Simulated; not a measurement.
# NiSi64: results and run times by method

The system is a supercell of composition NiSi64. A run at the HSE06 level (65 atoms, 1×1×1 shifted k mesh) took 66 s, on one NVIDIA H100 GPU and 2 threads of an AMD EPYC 7R13 (Zen 3). Every run below took under five minutes.

Cell: 65 atoms, edges of 10.866 Å, angles of 90°, 19.74 Å³ per atom. Single points with forces, populations and analysis of states, run with an electronic-structure code. Settings: a 1×1×1 shifted k mesh; no spin polarisation; symmetry off. Each one ran with one NVIDIA H100 GPU and 2 threads of an AMD EPYC 7R13 (Zen 3).

| Method | Basis | Gap (eV) | Largest force (eV/Å) | Wall time |
| --- | --- | --- | --- | --- |
| LDA | PAW, 420 eV | 0.81 | 0.128 | 24 s |
| PBE | PAW, 420 eV | 0.90 | 0.096 | 22 s |
| r²SCAN | PAW, 500 eV | 1.10 | 0.109 | 32 s |
| HSE06 | PAW, 420 eV | 1.53 | 0.132 | 66 s |
| PBE0 | PAW, 420 eV | 2.21 | 0.135 | 68 s |

No ratio to PBE is drawn for r²SCAN, HSE06 or PBE0, because of different settings or a GPU on a shared host. From PBE to HSE06 the gap goes from 0.90 to 1.53 eV.

Another structure of this composition, at the start: 65 atoms, edges of 10.862 Å, angles of 90°, 19.72 Å³ per atom. Relaxations of the atoms, run with an electronic-structure code. Settings: a 2×2×2 shifted k mesh; no spin polarisation.

| Method | Basis | Gap (eV) | Wall time | Hardware |
| --- | --- | --- | --- | --- |
| PBE | PAW, 420 eV | 0.82 | 36 s | 8 threads, AMD EPYC 7R43 (Zen 3) |
| r²SCAN | PAW, 500 eV | 1.00 | 48 s | 8 threads, Intel Xeon Platinum 8488C (Sapphire Rapids) |

No ratio is drawn from the two times, since the runs differ in hardware and settings.

The HSE06 run was launched with `dft run in.yaml --threads 2 --pin off --max-ram 30400MiB --runs-dir r --events-out ev --progress --plain --backend cuda --devices 0, --max-vram 18GiB`.

Times are wall-clock times, each measured once on a shared host, where other jobs can slow it. Other jobs may have used the GPU too. The times of the program are those of a development build of December 2026. Gaps lie between the cell's highest filled and lowest empty level on the k mesh. The results hold for the settings shown, and need not be converged.
